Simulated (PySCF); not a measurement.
Timings for C3H7AsS: CAM-B3LYP and PBE0

C3H7AsS (SMILES CC(=S)C[AsH2]) has 12 atoms, and is taken here as neutral and with spin multiplicity 1. An NMR calculation at the PBE0/pcSseg-1 level (151 basis functions) needed 22 s in PySCF, on 1 thread of an Arm Neoverse V2. Every run below took under a minute.

Neighbour distances include: C–As 2.02 Å, C–S 1.63 Å, C–C 1.47 to 1.49 Å, As–H 1.49 to 1.50 Å. NMR calculations with field gradients, run with PySCF 2.14.0 (with in-house routines). Settings: density fitting. Hardware for each run: 1 thread of an Arm Neoverse V2.

Method     Basis                     Mean C shielding (ppm)  Mean H shielding (ppm)  HOMO–LUMO gap (eV)  Wall time  Notes
CAM-B3LYP  6-31G (81 functions)      81.9                    29.65                   6.73                9.7 s
PBE0       pcSseg-1 (151 functions)  66.4                    28.40                   4.22                22 s       also a triplet excitation and fields on a grid

No ratio is drawn from the two times, since the runs differ in settings.

Times are wall-clock times, each measured once on a shared host, where other jobs can slow it. The results hold for the settings shown, and need not be converged.
